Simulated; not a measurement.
# C3H7FOZn at 3 levels of theory: results, times and hardware

C3H7FOZn has 13 atoms, and is taken here as neutral and with spin multiplicity 1. A run at the CCSD(T)/def2-SVP level (136 basis functions) needed 80 s, on 2 threads of an Arm Neoverse V1. Every run below took under five minutes.

Neighbour distances include: Zn–F 1.80 Å, Zn–O 2.15 Å, C–O 1.23 Å, C–C 1.49 to 1.50 Å. Single points, computed with an electronic-structure code. Each run used 2 threads of an Arm Neoverse V1.
- MP2 (def2-TZVPP, 317 functions; 10 frozen orbitals): 16 s; energy −2071.78190 hartree, correlation energy −1.83643 hartree
- CCSD(T) (def2-SVP, 136 functions; 10 frozen orbitals): 80 s; energy −2070.57257 hartree, correlation energy −1.21710 hartree

No cost ratio is given, since the runs differ in settings.

Another geometry was used too. Neighbour distances include: Zn–F 1.72 Å, Zn–O 2.00 Å, C–O 1.22 Å, C–C 1.49 to 1.50 Å. Single point, computed with an electronic-structure code. Settings: def2-SVP (136 functions); no search from other starts. r²SCAN-D4 took 3.6 s on 2 threads of an Arm Neoverse V1. Result: energy −2072.37571 hartree, HOMO–LUMO gap 3.92 eV.

The CCSD(T)/def2-SVP run was launched with `dft run input.yaml --threads 2 --pin off --max-ram 6090MiB --events-out events.jsonl --progress --plain --runs-dir runs`.

Each time is the wall time of a single run on a host shared with other jobs, which makes it rough. The times of the program are those of a development build of December 2026. Unless noted, its times include a search for a lower state from other starts. Results belong to these settings; their convergence is not shown here.
